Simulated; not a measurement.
# What PBE and BCCD(T) cost for CH8N3Nb

CH8N3Nb has 13 atoms, and is taken here with a charge of +1 and with spin multiplicity 2. A run at the BCCD(T)/def2-SVP level (127 basis functions) took 73 s, on 4 threads of an Arm Neoverse V2.

Neighbour distances include: Nb–N 1.98 to 1.99 Å, Nb–C 1.91 Å, Nb–H 2.27 Å, N–H 1.02 Å. Single points, computed with an electronic-structure code. Settings: unrestricted; core potential. Each run used 4 threads of an Arm Neoverse V2.
- PBE-D4 (def2-TZVP, 212 functions; no search from other starts; started from an earlier run): 4.2 s; energy −263.81335 hartree
- PBE0-D4 (def2-TZVP, 212 functions; no search from other starts): 7.0 s; energy −263.77662 hartree
- BCCD(T) (def2-SVP, 127 functions; 8 frozen orbitals): 73 s; energy −262.73671 hartree, correlation energy −0.87331 hartree

No ratio to PBE-D4/def2-TZVP is drawn for PBE0-D4/def2-TZVP or BCCD(T)/def2-SVP, since the runs differ in settings.

The starting geometry is the same as above. Geometry optimisation, computed with an electronic-structure code. Settings: def2-SVP (127 functions); unrestricted; no search from other starts; core potential. r²SCAN-D4 took 32 s on 4 threads of an Arm Neoverse V2. Result: energy −263.72389 hartree.

The BCCD(T)/def2-SVP run was launched with `dft run in.yaml --threads 4 --pin off --events-out ev --progress --plain --max-ram 4787MiB`.

Times are wall-clock times, each measured once on a shared host, where other jobs can slow it. The times of the program are those of a development build of December 2026. Unless noted, its times include a search for a lower state from other starts. Results belong to these settings; their convergence is not shown here.
